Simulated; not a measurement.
Al11Sb10F3 at 6 levels of theory: results, times and hardware

Al11Sb10F3 has 24 atoms, and is taken here as neutral and with spin multiplicity 1. A run at the MP2/def2-SVP level (500 basis functions) needed 7.5 s, on one NVIDIA H100 GPU and 4 threads of an AMD EPYC 7R13 (Zen 3), building on an earlier run. Every run below took under a minute.

Neighbour distances: Sb–Sb 2.85 to 2.98 Å, Al–Sb 2.52 to 3.24 Å, Al–Al 2.55 to 3.02 Å, Al–F 1.69 to 1.86 Å. Single points, computed with an electronic-structure code. Settings: no search from other starts. Each run used one NVIDIA H100 GPU and 4 threads of an AMD EPYC 7R13 (Zen 3).

Method     Basis                       Energy (hartree)  Correlation energy (hartree)  HOMO–LUMO gap (eV)  Dipole (D)  Wall time  Notes
BLYP-D4    def2-TZVP (1000 functions)  −5369.73397       –                             0.99                –           6.5 s      density fitting; core potential; started from an earlier run
PBE-D4     def2-TZVP (1000 functions)  −5368.48675       –                             1.01                7.25        9.0 s      density fitting; core potential; started from an earlier run; also forces
r²SCAN-D4  def2-TZVP (1000 functions)  −5370.71518       –                             1.11                –           8.0 s      density fitting; core potential; started from an earlier run
HF         STO-3G (384 functions)      −65437.84622      –                             5.79                –           5.5 s
PBE0-D4    def2-TZVP (1000 functions)  −5368.80418       –                             2.05                –           16 s       density fitting; core potential; started from an earlier run
MP2        def2-SVP (500 functions)    −5354.22889       −2.53548                      –                   –           7.5 s      98 frozen orbitals; core potential; started from an earlier run

No ratio to PBE-D4/def2-TZVP is drawn for r²SCAN-D4/def2-TZVP, PBE0-D4/def2-TZVP or MP2/def2-SVP, since the runs differ in settings.

The MP2/def2-SVP run was launched with:
    dft run in.yaml --threads 4 --pin off --events-out ev --progress --plain --max-ram 46080MiB --backend cuda --devices 0, --max-vram 37GiB

Each time is the wall time of a single run on a host shared with other jobs, which makes it rough. Other jobs may have used the GPU too. The times of the program are those of a development build of December 2026. The results hold for the settings shown, and need not be converged.
